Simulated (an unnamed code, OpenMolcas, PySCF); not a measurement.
BOCl: results and run times by method

BOCl has 3 atoms, and is taken here with a charge of +1 and with spin multiplicity 2.

Neighbour distances: B–Cl 1.64 Å, B–O 1.19 Å. Single points, computed with the unnamed code. Settings: STO-3G (19 functions); unrestricted. Each run used 1 thread of an Arm Neoverse V1.

Method    Energy (hartree)  Correlation energy (hartree)  Wall time  Notes
PBE       −553.25822        –                             28 s
SVWN5     −551.23021        –                             20 s
r²SCAN    −553.52611        –                             46 s
HF        −552.50255        –                             0.72 s
B3LYP     −553.55884        –                             7.5 s
HSE06     −553.32069        –                             8.1 s
PBE0      −553.33210        –                             44 s
B2PLYP    −553.28549        –                             73 s       7 frozen orbitals
MP2       −552.58692        −0.08437                      0.94 s     7 frozen orbitals
RPA@PBE   −552.69096        −0.22860                      46 s       7 frozen orbitals
CCSD(T)   −552.62014        −0.11759                      1.2 s      7 frozen orbitals
CCSDT     −552.62110        −0.11855                      2.4 s      7 frozen orbitals
CCSDT(Q)  −552.62149        −0.11894                      4.5 s      7 frozen orbitals
CCSDTQ    −552.62115        −0.11861                      1.9 min    7 frozen orbitals
full CI   −552.62115        –                             3.6 s      7 frozen orbitals

No ratio to PBE is drawn for the higher levels, because of different settings or searches for a lower state. CCSDTQ lies 1.01 millihartree below CCSD(T). The T1 diagnostic reaches 0.065, so coupled cluster is less dependable here than usual.

The geometry is the same as above. Single points, run with PySCF 2.14.0. Settings: def2-TZVPP (104 functions); unrestricted. Each one ran with 1 thread of an Arm Neoverse V2.

Method   Energy (hartree)  Correlation energy (hartree)  Notes
PBE      −559.64940        –
r²SCAN   −559.86693        –
B3LYP    −559.96479        –
B2PLYP   −559.74374        –                             7 frozen orbitals
CCSD(T)  −559.25662        −0.48548                      7 frozen orbitals

The geometry is the same as above. Single points, computed with OpenMolcas 26.06. Settings: STO-3G (19 functions); unrestricted. Each one ran with 1 thread of an Arm Neoverse V2.

Method  Energy (hartree)
PBE     −553.25822
r²SCAN  −553.52607
HF      −552.50255
PBE0    −553.33210

The CCSD(T)/def2-TZVPP run was launched with:
    OMP_NUM_THREADS=1 python job.py

Each time is the wall time of a single run on a host shared with other jobs, which makes it rough. The times of the unnamed code are those of a development build of December 2026. Unless noted, its times include a search for a lower state from other starts. The results hold for the settings shown, and need not be converged.
